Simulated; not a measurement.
# The cost of calculations on Ag4

Ag4 has 4 atoms, and is taken here as neutral and with spin multiplicity 3, which need not be its ground state. A run at the RPA@PBE/def2-TZVP level (160 basis functions) took 6.0 s, on 4 threads of an Intel Xeon Platinum 8581C (Emerald Rapids), building on an earlier run. Every run below took under a minute.

Neighbour distances: Ag–Ag 2.70 to 3.11 Å. Single points, computed with an electronic-structure code. Settings: def2-TZVP (160 functions); unrestricted; no search from other starts; core potential; started from an earlier run. Each one ran with 4 threads of an Intel Xeon Platinum 8581C (Emerald Rapids).

| Method | Energy (hartree) | Correlation energy (hartree) | Wall time | Notes |
| --- | --- | --- | --- | --- |
| PBE-D4 | −588.08707 | – | 1.9 s |  |
| r²SCAN-D4 | −588.22346 | – | 4.6 s |  |
| HF | −584.49397 | – | 2.8 s |  |
| B3LYP-D4 | −588.24551 | – | 3.5 s |  |
| PBE0-D4 | −587.99876 | – | 3.9 s |  |
| ωB97M-V | −587.72876 | – | 11 s |  |
| MP2 | −586.43076 | −1.93679 | 3.8 s | no frozen orbitals |
| RPA@PBE | −586.91098 | −2.51160 | 6.0 s | no frozen orbitals |

No ratio to PBE-D4 is drawn for the higher levels, because of a start from an earlier run.

The RPA@PBE run was launched with `dft run in.yaml --threads 4 --pin off --events-out ev --progress --plain --max-ram 3916MiB`.

Times are wall-clock times, each measured once on a shared host, where other jobs can slow it. The program was a development build of December 2026, and later builds may differ in speed. Results belong to these settings; their convergence is not shown here.
